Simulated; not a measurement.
The cost of calculations on C3H3AlN2

C3H3AlN2 (SMILES [CH3][Al]([C]#N)[C]#N) has 9 atoms, and is taken here as neutral and with spin multiplicity 1. A run at the CCSD(T)/def2-TZVPP level (239 basis functions) finished in 47 s, on 4 threads of an Intel Xeon Platinum 8488C (Sapphire Rapids).

Neighbour distances: Al–C 1.92 to 1.93 Å, C–N 1.15 Å, C–H 1.09 Å. Single points, computed with an electronic-structure code. Each run used 4 threads of an Intel Xeon Platinum 8488C (Sapphire Rapids).

Method     Basis                       Energy (hartree)  Correlation energy (hartree)  HOMO–LUMO gap (eV)  Dipole (D)  Wall time  Notes
LDA        def2-TZVPP (239 functions)  −465.13309        –                             4.50                –           1.8 s
BLYP-D4    def2-TZVPP (239 functions)  −468.12092        –                             4.61                –           1.1 s
B97M-V     def2-TZVPP (239 functions)  −468.08932        –                             5.14                –           3.4 s
r²SCAN-D4  def2-TZVPP (239 functions)  −468.00189        –                             5.15                4.33        2.1 s      also forces
HSE06-D4   def2-TZVPP (239 functions)  −467.75524        –                             6.04                –           1.8 s
PBE0-D4    def2-TZVPP (239 functions)  −467.77340        –                             6.81                –           1.5 s
ωB97X-V    def2-TZVPP (239 functions)  −468.04919        –                             11.24               –           3.9 s
B2PLYP     def2-TZVPP (239 functions)  −467.87390        –                             –                   –           3.1 s      10 frozen orbitals
MP2        def2-QZVPP (445 functions)  −467.27880        −0.96729                      –                   –           11 s       10 frozen orbitals
RPA@PBE    def2-TZVPP (239 functions)  −467.67290        −1.43328                      –                   –           2.5 s      10 frozen orbitals
CCSD(T)    def2-TZVPP (239 functions)  −467.26856        −0.97291                      –                   –           47 s       10 frozen orbitals

On like hardware and at like settings, B2PLYP/def2-TZVPP took about 2.8 times as long as BLYP-D4/def2-TZVPP, RPA@PBE/def2-TZVPP about 2.3 times and CCSD(T)/def2-TZVPP about 43 times. No ratio to BLYP-D4/def2-TZVPP is drawn for r²SCAN-D4/def2-TZVPP or MP2/def2-QZVPP, since the runs differ in settings.

The CCSD(T)/def2-TZVPP run was launched with:
    dft run in.yaml --threads 4 --pin off --events-out ev --progress --plain --max-ram 10444MiB

Each time is the wall time of a single run on a host shared with other jobs, which makes it rough. The program was a development build of December 2026, and later builds may differ in speed. Unless noted, its times include a search for a lower state from other starts. Results belong to these settings; their convergence is not shown here.
